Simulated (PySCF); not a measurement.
# Timings for C8H8O: BLYP, PBE0 and more

C8H8O (SMILES C=C(C#CC)C(C)=C=O) has 17 atoms, and is taken here as neutral and with spin multiplicity 1. An NMR calculation at the PBE0/pcSseg-1 level (193 basis functions) needed 23 s in PySCF, on 1 thread of an Arm Neoverse V2. Every run below took under a minute.

Neighbour distances: C–O 1.16 Å, C–C 1.20 to 1.51 Å, C–H 1.07 to 1.09 Å. NMR calculations, run with PySCF 2.14.0 (with in-house routines). Settings: density fitting. Hardware for each run: 1 thread of an Arm Neoverse V2.

| Method | Basis | Mean C shielding (ppm) | Mean H shielding (ppm) | HOMO–LUMO gap (eV) | Wall time | Notes |
| --- | --- | --- | --- | --- | --- | --- |
| BLYP | pcseg-1 (166 functions) | 105.6 | 29.16 | 2.97 | 27 s |  |
| KT2 | cc-pVDZ (166 functions) | 120.6 | 29.10 | 3.05 | 30 s |  |
| PBE0 | pcSseg-1 (193 functions) | 99.9 | 28.94 | 5.16 | 23 s | also field gradients |

No ratio to BLYP/pcseg-1 is drawn for PBE0/pcSseg-1, since the runs differ in settings.

Each time is the wall time of a single run on a host shared with other jobs, which makes it rough. Results belong to these settings; their convergence is not shown here.
